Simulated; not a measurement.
# What CAM-B3LYP and B3LYP cost for C2H7BO

C2H7BO has 11 atoms, and is taken here as neutral and with spin multiplicity 1. A geometry optimisation at the B3LYP-D4/def2-SVP level (91 basis functions) needed 29 s, on 2 threads of an Arm Neoverse V1.

Neighbour distances at the start include: B–O 1.42 Å, B–C 1.55 to 1.56 Å, O–H 1.08 Å, C–H 1.09 to 1.16 Å. Geometry optimisation, run with an electronic-structure code. Settings: def2-SVP (91 functions). B3LYP-D4 took 29 s on 2 threads of an Arm Neoverse V1. Result: energy −180.45410 hartree, dipole 1.45 D.

Neighbour distances at the start include: B–O 1.42 Å, B–C 1.55 to 1.56 Å, O–H 1.08 Å, C–H 1.11 to 1.16 Å. Geometry optimisation, run with an electronic-structure code. Settings: def2-SVP (91 functions). CAM-B3LYP-D4 took 56 s on 2 threads of an Arm Neoverse V1. Result: energy −180.32636 hartree, dipole 1.19 D.

The B3LYP-D4 run was launched with `dft run input.yaml --threads 2 --pin off --max-ram 3072MiB --backend cpu --events-out ev --progress --plain --runs-dir out`.

Times are wall-clock times, each measured once on a host shared with other jobs, which makes it rough. The program was a development build of December 2026, and later builds may differ in speed. Unless noted, its times include a search for a lower state from other starts. Results belong to these settings; their convergence is not shown here.
